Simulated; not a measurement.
# The cost of calculations on CH5SSi

CH5SSi has 8 atoms, and is taken here with a charge of −1 and with spin multiplicity 1. A run at the CCSD(T)/def2-TZVPPD level (221 basis functions) finished in 84 s, on 2 threads of an Arm Neoverse V1. Every run below took under five minutes.

Neighbour distances: Si–S 2.70 Å, C–S 1.65 Å, Si–H 1.49 to 1.54 Å, C–H 1.11 Å. Single points, computed with an electronic-structure code. Settings: def2-TZVPPD (221 functions). Hardware for each run: 2 threads of an Arm Neoverse V1.
- PBE-D4: 3.0 s; energy −728.38978 hartree
- r²SCAN-D4: 6.5 s; energy −728.68221 hartree
- B3LYP-D4: 4.0 s; energy −728.82412 hartree
- PBE0-D4: 3.9 s; energy −728.45099 hartree, HOMO–LUMO gap 3.38 eV
- ωB97M-V: 14 s; energy −728.68845 hartree
- CCSD(T) (11 frozen orbitals): 84 s; energy −727.75547 hartree, correlation energy −0.57156 hartree

At the same numerical settings on the same kind of machine, r²SCAN-D4 took about 2.2 times as long as PBE-D4, ωB97M-V about 4.7 times and CCSD(T) about 28 times.

The CCSD(T) run was launched with `dft run in.yaml --threads 2 --pin off --events-out ev --progress --plain --max-ram 4352MiB`.

Each time is the wall time of a single run on a shared host, where other jobs can slow it. The times of the program are those of a development build of December 2026. Unless noted, its times include a search for a lower state from other starts. The results hold for the settings shown, and need not be converged.
